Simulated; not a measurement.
# What PBE and HSE06 cost for W17GeSe36

The system is a supercell of composition W17GeSe36. A run at the HSE06 level (54 atoms, 1×1×1 shifted k mesh) needed 2.8 min, on one NVIDIA H100 GPU and 2 threads of an AMD EPYC 7R13 (Zen 3), building on an earlier run. Every run below took under five minutes.

Cell: 54 atoms, edges of 9.750, 9.750 and 12.826 Å, angles of 90°, 90° and 120°, 19.55 Å³ per atom. Single points with forces, run with an electronic-structure code. Settings: a 1×1×1 shifted k mesh; spin-polarised; total moment held. Each run used one NVIDIA H100 GPU and 2 threads of an AMD EPYC 7R13 (Zen 3).
- PBE (plane waves to 550 eV with PAW (an earlier set)): 14 s; gap 0.18 eV, largest force 0.013 eV/Å, net moment 2.00 μB
- r²SCAN (plane waves to 500 eV with PAW (an earlier set)): 17 s; gap 0.40 eV, largest force 0.420 eV/Å, net moment 2.00 μB
- HSE06 (plane waves to 420 eV with PAW (an earlier set); started from an earlier run; also populations, field gradients and analysis of states): 2.8 min; largest force 0.609 eV/Å

No ratio to PBE is drawn for r²SCAN or HSE06, since the runs differ in settings. At one k point in this cell, the results of HSE06 may be off.

Each time is the wall time of a single run on a host shared with other jobs, which makes it rough. Other jobs may have used the GPU too. The times of the program are those of a development build of December 2026. With spin, its times can include a search for a lower state. Gaps lie between the cell's highest filled and lowest empty level on the k mesh. The 1×1×1 mesh is coarse, and a denser one would cost more. Results belong to these settings; their convergence is not shown here.
